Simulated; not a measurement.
# What HF and r²SCAN cost for C2H3FGe2

C2H3FGe2 (SMILES C=[C]1[GeH]=[Ge]1[F]) has 8 atoms, and is taken here as neutral and with spin multiplicity 1. A run at the r²SCAN-D4/def2-SVP level (121 basis functions) took 9.3 s, on 2 threads of an AMD EPYC (Zen 3).

Neighbour distances include: Ge–Ge 2.79 Å, Ge–F 2.07 Å, Ge–C 1.99 to 2.00 Å, C–C 1.32 Å. Single points, computed with an electronic-structure code. Each one ran with 2 threads of an AMD EPYC (Zen 3).

| Method | Basis | Energy (hartree) | Wall time | Notes |
| --- | --- | --- | --- | --- |
| r²SCAN-D4 | def2-SVP (121 functions) | −4331.07374 | 9.3 s | no search from other starts |
| HF | STO-3G (54 functions) | −4277.95247 | 2.4 s |  |

No ratio is drawn from the two times, since the runs differ in settings.

The r²SCAN-D4/def2-SVP run was launched with `dft run input.yaml --threads 2 --pin off --max-ram 4350MiB --events-out events.jsonl --progress --plain --runs-dir runs`.

Times are wall-clock times, each measured once on a shared host, where other jobs can slow it. The times of the program are those of a development build of December 2026. Unless noted, its times include a search for a lower state from other starts. The results hold for the settings shown, and need not be converged.
